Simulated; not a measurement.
# What r²SCAN and CCSD(T) cost for CHOSn

CHOSn (SMILES [O][CH]=[Sn]) has 4 atoms, and is taken here as neutral and with spin multiplicity 2. A run at the CCSD(T)/def2-TZVP level (118 basis functions) finished in 44 s, on 1 thread of an Intel Xeon 6975P-C (Granite Rapids). Every run below took under a minute.

Neighbour distances: Sn–C 2.19 Å, C–O 1.23 Å, C–H 1.12 Å. Single points, run with an electronic-structure code. Settings: unrestricted; core potential. Hardware for each run: 1 thread of an Intel Xeon 6975P-C (Granite Rapids).

| Method | Basis | Energy (hartree) | Correlation energy (hartree) | Dipole (D) | Wall time | Notes |
| --- | --- | --- | --- | --- | --- | --- |
| PBE0 | def2-TZVPD (142 functions) | −328.10109 | – | 2.12 | 6.0 s | also forces |
| CCSD(T) | def2-TZVP (118 functions) | −327.36032 | −0.69735 | – | 44 s | 6 frozen orbitals |

No ratio is drawn from the two times, since the runs differ in settings.

Another geometry was used too. Neighbour distances: Sn–C 2.23 Å, C–O 1.22 Å, C–H 1.13 Å. Single point, computed with an electronic-structure code. Settings: def2-SVP (59 functions); unrestricted; no search from other starts; core potential. r²SCAN-D4 took 1.7 s on 1 thread of an Intel Xeon 6975P-C (Granite Rapids). Result: energy −328.09326 hartree.

The CCSD(T)/def2-TZVP run was launched with `dft run input.yaml --threads 1 --pin off --max-ram 2610MiB --events-out events.jsonl --progress --plain --runs-dir runs`.

Each time is the wall time of a single run on a shared host, where other jobs can slow it. The program was a development build of December 2026, and later builds may differ in speed. Unless noted, its times include a search for a lower state from other starts. The results hold for the settings shown, and need not be converged.
